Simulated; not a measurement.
# What r²SCAN and CCSD(T) cost for C6H2I2OS

C6H2I2OS (SMILES Ic1csc2c(I)coc12) has 12 atoms, and is taken here as neutral and with spin multiplicity 1. A run at the CCSD(T)/def2-SVP level (178 basis functions) took 21 s, on 8 threads of an Intel Xeon 6975P-C (Granite Rapids). Every run below took under a minute.

Neighbour distances include: C–I 2.07 to 2.08 Å, C–S 1.72 to 1.74 Å, C–O 1.34 to 1.36 Å, C–C 1.37 to 1.43 Å. Single points, computed with an electronic-structure code. Settings: core potential.

| Method | Basis | Energy (hartree) | Correlation energy (hartree) | Wall time | Hardware | Notes |
| --- | --- | --- | --- | --- | --- | --- |
| PBE0-D4 | def2-TZVP (366 functions) | −1298.32238 | – | 6.6 s | 8 threads, Arm Neoverse V2 |  |
| MP2 | def2-TZVPP (387 functions) | −1296.48121 | −2.33573 | 5.1 s | 8 threads, Intel Xeon 6975P-C (Granite Rapids) | 20 frozen orbitals; no search from other starts |
| CCSD(T) | def2-SVP (178 functions) | −1295.05561 | −1.41673 | 21 s | 8 threads, Intel Xeon 6975P-C (Granite Rapids) | 20 frozen orbitals; no search from other starts |

No ratio to PBE0-D4/def2-TZVP is drawn for MP2/def2-TZVPP or CCSD(T)/def2-SVP, since the runs differ in hardware and settings.

Another geometry was used too. Neighbour distances include: C–I 2.08 to 2.09 Å, C–S 1.72 to 1.73 Å, C–O 1.34 to 1.35 Å, C–C 1.36 to 1.41 Å. Single point, computed with an electronic-structure code. Settings: def2-SVP (178 functions); no search from other starts; core potential. r²SCAN-D4 took 2.1 s on 8 threads of an Arm Neoverse V2. Result: energy −1298.30985 hartree, HOMO–LUMO gap 3.84 eV.

The CCSD(T)/def2-SVP run was launched with `dft run input.yaml --threads 8 --pin off --max-ram 27840MiB --events-out events.jsonl --progress --plain --runs-dir runs`.

Times are wall-clock times, each measured once on a host shared with other jobs, which makes it rough. The times of the program are those of a development build of December 2026. Unless noted, its times include a search for a lower state from other starts. Results belong to these settings; their convergence is not shown here.
